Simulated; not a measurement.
What HF and r²SCAN cost for AlSiNH5F3

AlSiNH5F3 (SMILES [F][AlH2-][NH2+][SiH](F)F) has 11 atoms, and is taken here as neutral and with spin multiplicity 1. A run at the r²SCAN-D4/def2-SVP level (117 basis functions) finished in 1.9 s, on 2 threads of an Intel Xeon at 2.6 GHz (Ice Lake).

Neighbour distances include: Si–F 1.59 Å, Al–F 1.66 Å, Si–N 1.75 Å, Al–N 2.07 Å. Single points, run with an electronic-structure code. Each run used 2 threads of an Intel Xeon at 2.6 GHz (Ice Lake).

Method     Basis                     Energy (hartree)  HOMO–LUMO gap (eV)  Wall time  Notes
r²SCAN-D4  def2-SVP (117 functions)  −888.79046        6.54                1.9 s      no search from other starts
HF         STO-3G (43 functions)     −875.50778        –                   0.24 s

No cost ratio is given, since the runs differ in settings.

The r²SCAN-D4/def2-SVP run was launched with:
    dft run input.yaml --threads 2 --pin off --max-ram 5220MiB --events-out events.jsonl --progress --plain --runs-dir runs

Times are wall-clock times, each measured once on a shared host, where other jobs can slow it. The times of the program are those of a development build of December 2026. Unless noted, its times include a search for a lower state from other starts. The results hold for the settings shown, and need not be converged.
